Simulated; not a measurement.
# How long does PBE0 take for VS2?

VS2 has 3 atoms, and is taken here as neutral and with spin multiplicity 2. A run at the PBE0-D4/def2-TZVP level (119 basis functions) finished in 14 s, on 4 threads of an Intel Xeon Platinum 8259CL (Cascade Lake), building on an earlier run. Every run below took under a minute.

Neighbour distances: V–S 2.21 Å, S–S 2.07 Å. Single points, run with an electronic-structure code. Settings: def2-TZVP (119 functions); unrestricted; no search from other starts; started from an earlier run. Each run used 4 threads of an Intel Xeon Platinum 8259CL (Cascade Lake).

| Method | Energy (hartree) | Dipole (D) | Wall time | Notes |
| --- | --- | --- | --- | --- |
| PBE-D4 | −1739.84647 | 4.04 | 6.0 s | also forces |
| revPBE-D4 | −1740.17240 | – | 5.5 s |  |
| r²SCAN-D4 | −1740.31707 | – | 13 s |  |
| LC-ωPBE | −1739.95657 | – | 9.0 s |  |
| PBE0-D4 | −1739.90559 | – | 14 s |  |

No ratio to PBE-D4 is drawn for r²SCAN-D4, LC-ωPBE or PBE0-D4, since the runs differ in settings. ⟨S²⟩ of the unrestricted determinant reaches 1.75, against 0.75 for a pure spin state.

The PBE0-D4 run was launched with `dft run in.yaml --threads 4 --pin off --events-out ev --progress --plain --max-ram 3916MiB`.

Each time is the wall time of a single run on a shared host, where other jobs can slow it. The program was a development build of December 2026, and later builds may differ in speed. Results belong to these settings; their convergence is not shown here.
